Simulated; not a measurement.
# The cost of calculations on BSiNH3Cl

BSiNH3Cl has 7 atoms, and is taken here with a charge of +1 and with spin multiplicity 2. A run at the CCSD(T)/def2-TZVPP level (188 basis functions) needed 8.0 min, on 2 threads of an AMD EPYC 7B13 (Zen 3).

Neighbour distances include: B–Cl 1.73 Å, Si–N 1.76 Å, B–Si 1.92 Å, B–N 1.38 Å. Single points, run with an electronic-structure code. Settings: unrestricted. Each run used 2 threads of an AMD EPYC 7B13 (Zen 3).

| Method | Basis | Energy (hartree) | Correlation energy (hartree) | Wall time | Notes |
| --- | --- | --- | --- | --- | --- |
| PBE-D4 | def2-TZVPP (188 functions) | −830.42261 | – | 6.0 s |  |
| r²SCAN-D4 | def2-TZVPP (188 functions) | −830.75728 | – | 9.0 s |  |
| B3LYP-D4 | def2-TZVPP (188 functions) | −830.90294 | – | 7.0 s |  |
| PBE0-D4 | def2-TZVPP (188 functions) | −830.48786 | – | 6.5 s |  |
| ωB97M-V | def2-TZVPP (188 functions) | −830.77516 | – | 17 s |  |
| B2PLYP | def2-TZVPP (188 functions) | −830.53595 | – | 11 s | 12 frozen orbitals |
| MP2 | def2-QZVPP (344 functions) | −829.74203 | −0.62265 | 51 s | 12 frozen orbitals |
| CCSD(T) | def2-TZVPP (188 functions) | −829.73898 | −0.64502 | 8.0 min | 12 frozen orbitals |

No ratio to PBE-D4/def2-TZVPP is drawn for the higher levels, because of different settings or searches for a lower state.

The CCSD(T)/def2-TZVPP run was launched with `dft run in.yaml --threads 2 --pin off --events-out ev --progress --plain --max-ram 4352MiB`.

Times are wall-clock times, each measured once on a host shared with other jobs, which makes it rough. The program was a development build of December 2026, and later builds may differ in speed. Unless noted, its times include a search for a lower state from other starts. Results belong to these settings; their convergence is not shown here.
